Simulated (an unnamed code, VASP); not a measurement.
# How long does r²SCAN take for Ba2Hf3O8?

The system is a slab of composition Ba2Hf3O8. A relaxation of the atoms at the r²SCAN level (13 atoms, 6×6×1 k mesh) took 2.5 min in the unnamed code, on 4 threads of an Arm Neoverse V2.

Starting cell: 13 atoms, edges of 4.177, 4.177 and 22.355 Å, angles of 90°. Relaxation of the atoms, run with the unnamed code. Further output: fields on a grid. Settings: plane waves to 500 eV with PAW (an earlier set); a 6×6×1 k mesh; no spin polarisation. r²SCAN took 2.5 min on 4 threads of an Arm Neoverse V2. Result: gap 3.62 eV.

Another structure of this composition, at the start: 13 atoms, edges of 4.206, 4.206 and 22.413 Å, angles of 90°. Relaxation of the atoms, computed with VASP 6.6.1. Settings: plane waves to 520 eV with PAW (Ba_sv, Hf_pv, O); a 6×6×1 k mesh; no spin polarisation; PBE. Result: gap 2.99 eV.

The r²SCAN run was launched with `dft run input.yaml --threads 4 --pin off --max-ram 12288MiB --backend cpu --events-out ev --progress --plain --runs-dir out`.

Times are wall-clock times, each measured once on a shared host, where other jobs can slow it. The unnamed code was a development build of December 2026, and later builds may differ in speed. Gaps lie between the cell's highest filled and lowest empty level on the k mesh. Results belong to these settings; their convergence is not shown here.
